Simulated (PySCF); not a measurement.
# Timings for C2H4O3S2: CAM-B3LYP and PBE0

C2H4O3S2 (SMILES CC(=S)S(=O)(=O)O) has 11 atoms, and is taken here as neutral and with spin multiplicity 1. An NMR calculation at the PBE0/pcSseg-1 level (153 basis functions) took 15 s in PySCF, on 1 thread of an Arm Neoverse V1.

Neighbour distances include: S–O 1.45 to 1.63 Å, C–S 1.60 to 1.83 Å, C–C 1.49 Å, O–H 0.97 Å. TDDFT calculation with polarisability, computed with PySCF 2.14.0 (with in-house routines). Settings: def2-SVPD (195 functions); density fitting; continuum solvent, methanol. CAM-B3LYP (6 singlets) took 30 s on 1 thread of an Arm Neoverse V1. Result: lowest singlet excitation 2.38 eV, HOMO–LUMO gap 6.64 eV.

The geometry is the same as above. NMR calculation, computed with PySCF 2.14.0 (with in-house routines). Settings: pcSseg-1 (153 functions); density fitting; continuum solvent, methanol. PBE0 took 15 s on 1 thread of an Arm Neoverse V1. Result: mean C shielding 36.7 ppm, mean H shielding 27.21 ppm, HOMO–LUMO gap 4.20 eV.

Each time is the wall time of a single run on a host shared with other jobs, which makes it rough. Results belong to these settings; their convergence is not shown here.
